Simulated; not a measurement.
# What HF and r²SCAN cost for C6H4ClNO

C6H4ClNO (SMILES N#CC1C=COC=C1Cl) has 13 atoms, and is taken here as neutral and with spin multiplicity 1. A run at the r²SCAN-D4/def2-SVP level (150 basis functions) took 2.2 s, on 4 threads of an Arm Neoverse V1. Every run below took under ten seconds.

Neighbour distances include: C–Cl 1.73 Å, C–O 1.36 Å, C–N 1.14 Å, C–C 1.32 to 1.51 Å. Single points, computed with an electronic-structure code. Each one ran with 4 threads of an Arm Neoverse V1.

| Method | Basis | Energy (hartree) | Wall time | Notes |
| --- | --- | --- | --- | --- |
| r²SCAN-D4 | def2-SVP (150 functions) | −820.50669 | 2.2 s | no search from other starts |
| HF | STO-3G (53 functions) | −808.84495 | 0.26 s |  |

No cost ratio is given, since the runs differ in settings.

The r²SCAN-D4/def2-SVP run was launched with `dft run input.yaml --threads 4 --pin off --max-ram 7830MiB --events-out events.jsonl --progress --plain --runs-dir runs`.

Times are wall-clock times, each measured once on a shared host, where other jobs can slow it. The program was a development build of December 2026, and later builds may differ in speed. Unless noted, its times include a search for a lower state from other starts. The results hold for the settings shown, and need not be converged.
